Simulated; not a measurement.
# The cost of calculations on Si2H8

Si2H8 has 10 atoms, and is taken here as neutral and with spin multiplicity 1. A run at the CCSD(T)/def2-TZVPP level (196 basis functions) needed 24 s, on 2 threads of an Arm Neoverse V2. Every run below took under a minute.

Neighbour distances: Si–Si 2.34 Å, Si–H 1.49 Å, H–H 0.75 Å. No bond of normal length joins Si2H6 and H2, which come within 2.88 Å. Single points, run with an electronic-structure code. Each run used 2 threads of an Arm Neoverse V2.

| Method | Basis | Energy (hartree) | Correlation energy (hartree) | HOMO–LUMO gap (eV) | Wall time | Notes |
| --- | --- | --- | --- | --- | --- | --- |
| LDA | def2-TZVPP (196 functions) | −581.33823 | – | – | 0.90 s |  |
| PBE-D4 | def2-TZVPP (196 functions) | −583.44595 | – | – | 1.4 s |  |
| B97M-V | def2-TZVPP (196 functions) | −583.61677 | – | – | 7.0 s |  |
| r²SCAN-D4 | def2-TZVPP (196 functions) | −583.70483 | – | – | 2.7 s |  |
| HF | STO-3G (26 functions) | −575.80914 | – | – | 0.10 s |  |
| B3LYP-D4 | def2-TZVPP (196 functions) | −583.83233 | – | – | 1.9 s |  |
| PBE0-D4 | def2-TZVPP (196 functions) | −583.51283 | – | 8.68 | 2.1 s |  |
| ωB97M-V | def2-TZVPP (196 functions) | −583.68436 | – | – | 6.0 s |  |
| B2PLYP | def2-TZVPP (196 functions) | −583.50941 | – | – | 3.4 s | 10 frozen orbitals |
| MP2 | def2-QZVPP (380 functions) | −582.83471 | −0.31814 | – | 12 s | 10 frozen orbitals |
| RPA@PBE | def2-TZVPP (196 functions) | −583.09740 | −0.63599 | – | 3.1 s | 10 frozen orbitals |
| CCSD(T) | def2-TZVPP (196 functions) | −582.86319 | −0.36541 | – | 24 s | 10 frozen orbitals |

At the same numerical settings on the same kind of machine, B2PLYP/def2-TZVPP took about 2.3 times as long as PBE-D4/def2-TZVPP, RPA@PBE/def2-TZVPP about 2.1 times and CCSD(T)/def2-TZVPP about 17 times. No ratio to PBE-D4/def2-TZVPP is drawn for MP2/def2-QZVPP, since the runs differ in settings.

The CCSD(T)/def2-TZVPP run was launched with `dft run in.yaml --threads 2 --pin off --events-out ev --progress --plain --max-ram 4352MiB`.

Times are wall-clock times, each measured once on a host shared with other jobs, which makes it rough. The program was a development build of December 2026, and later builds may differ in speed. Unless noted, its times include a search for a lower state from other starts. Results belong to these settings; their convergence is not shown here.
